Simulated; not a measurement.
The cost of calculations on InSi2HF2

InSi2HF2 has 6 atoms, and is taken here with a charge of +1 and with spin multiplicity 2. A run at the r²SCAN-D4/def2-SVP level (95 basis functions) took 5.7 s, on 2 threads of an Intel Xeon Platinum 8259CL (Cascade Lake). Every run below took under a minute.

Neighbour distances: In–Si 3.03 Å, Si–F 1.65 Å, Si–H 1.50 Å. No bond of normal length joins SiF2 and InSiH, which come within 2.74 Å. Single points, run with an electronic-structure code. Settings: unrestricted. Each run used 2 threads of an Intel Xeon Platinum 8259CL (Cascade Lake).

Method     Basis                    Energy (hartree)  Wall time  Notes
r²SCAN-D4  def2-SVP (95 functions)  −968.76039        5.7 s      no search from other starts; core potential
HF         STO-3G (56 functions)    −6450.53601       12 s

No ratio is drawn from the two times, since the runs differ in settings.

The r²SCAN-D4/def2-SVP run was launched with:
    dft run input.yaml --threads 2 --pin off --max-ram 4350MiB --events-out events.jsonl --progress --plain --runs-dir runs

Each time is the wall time of a single run on a host shared with other jobs, which makes it rough. The times of the program are those of a development build of December 2026. Unless noted, its times include a search for a lower state from other starts. Results belong to these settings; their convergence is not shown here.
